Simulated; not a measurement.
# What PBE and CCSD(T) cost for BBrF2

BBrF2 has 4 atoms, and is taken here with a charge of +1 and with spin multiplicity 2. A run at the CCSD(T)/def2-TZVPP level (141 basis functions) needed 47 s, on 4 threads of an Arm Neoverse N1. Every run below took under a minute.

Neighbour distances: B–Br 1.90 Å, B–F 1.31 Å. Single points, run with an electronic-structure code. Settings: unrestricted. Hardware for each run: 4 threads of an Arm Neoverse N1.

| Method | Basis | Energy (hartree) | Correlation energy (hartree) | Wall time | Notes |
| --- | --- | --- | --- | --- | --- |
| PBE-D4 | def2-TZVPP (141 functions) | −2797.90960 | – | 10 s |  |
| r²SCAN-D4 | def2-TZVPP (141 functions) | −2798.40593 | – | 30 s |  |
| B3LYP-D4 | def2-TZVPP (141 functions) | −2798.54838 | – | 7.5 s |  |
| PBE0-D4 | def2-TZVPP (141 functions) | −2797.99467 | – | 7.0 s |  |
| ωB97M-V | def2-TZVPP (141 functions) | −2798.31994 | – | 26 s |  |
| B2PLYP | def2-TZVPP (141 functions) | −2798.00747 | – | 16 s | 12 frozen orbitals |
| MP2 | def2-QZVPP (260 functions) | −2797.09440 | −1.19258 | 39 s | 12 frozen orbitals |
| CCSD(T) | def2-TZVPP (141 functions) | −2796.70438 | −0.86250 | 47 s | 12 frozen orbitals |

No ratio to PBE-D4/def2-TZVPP is drawn for the higher levels, because of different settings or searches for a lower state.

The CCSD(T)/def2-TZVPP run was launched with `dft run in.yaml --threads 4 --pin off --events-out ev --progress --plain --max-ram 10444MiB`.

Each time is the wall time of a single run on a shared host, where other jobs can slow it. The program was a development build of December 2026, and later builds may differ in speed. Unless noted, its times include a search for a lower state from other starts. Results belong to these settings; their convergence is not shown here.
